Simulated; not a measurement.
NSO2: results and run times by method

NSO2 (SMILES O=NS[O-]) has 4 atoms, and is taken here with a charge of −1 and with spin multiplicity 3, which need not be its ground state. A run at the PBE0/def2-TZVPD level (163 basis functions) took 47 s, on 1 thread of an Arm Neoverse V2.

Neighbour distances: S–O 1.58 Å, N–S 1.73 Å, N–O 1.26 Å. Single point, run with an electronic-structure code. Settings: def2-TZVPD (163 functions); unrestricted. PBE0 took 47 s on 1 thread of an Arm Neoverse V2. Result: energy −603.05011 hartree.

Another geometry was used too. Neighbour distances: S–O 1.51 Å, N–S 1.57 Å, N–O 1.26 Å. Single point, computed with an electronic-structure code. Settings: def2-SVPD (93 functions); unrestricted; no search from other starts. r²SCAN-D4 took 3.6 s on 1 thread of an Arm Neoverse V2. Result: energy −602.89063 hartree.

The PBE0/def2-TZVPD run was launched with:
    dft run input.yaml --threads 1 --pin off --max-ram 2610MiB --events-out events.jsonl --progress --plain --runs-dir runs

Each time is the wall time of a single run on a shared host, where other jobs can slow it. The program was a development build of December 2026, and later builds may differ in speed. Unless noted, its times include a search for a lower state from other starts. Results belong to these settings; their convergence is not shown here.
